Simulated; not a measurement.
# How long does r²SCAN take for Sn2Sb3Te?

The system is a crystal of composition Sn2Sb3Te. A run at the r²SCAN level (6 atoms, 10×10×10 k mesh) needed 2.2 min, on 1 thread of an Intel Xeon Platinum 8259CL (Cascade Lake). Every run below took under ten minutes.

Cell: 6 atoms, space group I4/mmm, edges of 9.971 Å, angles of 154.5°, 154.5° and 36.4°, 30.57 Å³ per atom. Single points with forces and stress, run with an electronic-structure code. Settings: a 10×10×10 k mesh; no spin polarisation. Each one ran with 1 thread of an Intel Xeon Platinum 8259CL (Cascade Lake).

| Method | Basis | Gap (eV) | Pressure (GPa) | Largest force (eV/Å) | Wall time | Notes |
| --- | --- | --- | --- | --- | --- | --- |
| PBE | PAW, 420 eV | none | 0.0 | 0.004 | 5.5 min | also bands on a path, DOS, Bader charges, populations and fields on a grid |
| r²SCAN | PAW, 500 eV | none | −1.2 | 0.044 | 2.2 min |  |

No ratio is drawn from the two times, since the runs differ in settings.

The r²SCAN run was launched with `dft run input.yaml --threads 1 --pin off --max-ram 2560MiB --backend cpu --events-out ev --progress --plain --runs-dir out`.

Each time is the wall time of a single run on a host shared with other jobs, which makes it rough. The program was a development build of December 2026, and later builds may differ in speed. The results hold for the settings shown, and need not be converged.
